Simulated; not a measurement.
# Timings for CH2N2: PBE, CCSD(T) and more

CH2N2 has 5 atoms, and is taken here with a charge of +1 and with spin multiplicity 2. A run at the CCSD(T)/def2-TZVPP level (121 basis functions) took 8.5 s, on 4 threads of an Arm Neoverse N1.

Neighbour distances: C–N 1.22 Å, N–H 1.01 Å. Single points, computed with an electronic-structure code. Settings: unrestricted. Hardware for each run: 4 threads of an Arm Neoverse N1.

| Method | Basis | Energy (hartree) | Correlation energy (hartree) | Wall time | Notes |
| --- | --- | --- | --- | --- | --- |
| PBE-D4 | def2-TZVPP (121 functions) | −148.28363 | – | 4.3 s |  |
| r²SCAN-D4 | def2-TZVPP (121 functions) | −148.37284 | – | 8.5 s |  |
| B3LYP-D4 | def2-TZVPP (121 functions) | −148.45440 | – | 5.5 s |  |
| PBE0-D4 | def2-TZVPP (121 functions) | −148.27769 | – | 6.0 s |  |
| ωB97M-V | def2-TZVPP (121 functions) | −148.39585 | – | 11 s |  |
| B2PLYP | def2-TZVPP (121 functions) | −148.33251 | – | 6.0 s | 3 frozen orbitals |
| MP2 | def2-QZVPP (231 functions) | −148.13188 | −0.51080 | 11 s | 3 frozen orbitals |
| CCSD(T) | def2-TZVPP (121 functions) | −148.15064 | −0.53565 | 8.5 s | 3 frozen orbitals |

No ratio to PBE-D4/def2-TZVPP is drawn for the higher levels, because of different settings or searches for a lower state. ⟨S²⟩ of the unrestricted determinant reaches 0.98, against 0.75 for a pure spin state.

The CCSD(T)/def2-TZVPP run was launched with `dft run in.yaml --threads 4 --pin off --events-out ev --progress --plain --max-ram 10444MiB`.

Each time is the wall time of a single run on a shared host, where other jobs can slow it. The program was a development build of December 2026, and later builds may differ in speed. Unless noted, its times include a search for a lower state from other starts. Results belong to these settings; their convergence is not shown here.
